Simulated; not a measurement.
# What PBEsol and CAM-B3LYP cost for CH5AlN2O

CH5AlN2O has 10 atoms, and is taken here with a charge of +1 and with spin multiplicity 2. A run at the CAM-B3LYP/def2-SVPD level (147 basis functions) needed 7.0 s, on 4 threads of an Arm Neoverse V1.

Neighbour distances include: Al–O 1.71 Å, Al–N 1.88 Å, Al–C 1.97 Å, C–N 1.31 to 1.33 Å. Single point with forces, computed with an electronic-structure code. Settings: 6-31++G** (124 functions); restricted open-shell. PBEsol-D3(BJ) took 15 s on 4 threads of an Arm Neoverse V1. Result: energy −466.29101 hartree.

Another geometry was used too. Neighbour distances include: Al–O 1.87 Å, Al–N 1.86 Å, Al–C 1.97 Å, C–N 1.30 to 1.32 Å. The geometry need not be a minimum. Single point with forces, computed with an electronic-structure code. Settings: def2-SVPD (147 functions); unrestricted; density fitting. CAM-B3LYP took 7.0 s on 4 threads of an Arm Neoverse V1. Result: energy −467.63625 hartree.

The CAM-B3LYP/def2-SVPD run was launched with `dft run in.yaml --threads 4 --pin off --events-out ev --progress --plain --max-ram 10444MiB`.

Each time is the wall time of a single run on a shared host, where other jobs can slow it. The program was a development build of December 2026, and later builds may differ in speed. Unless noted, its times include a search for a lower state from other starts. Results belong to these settings; their convergence is not shown here.
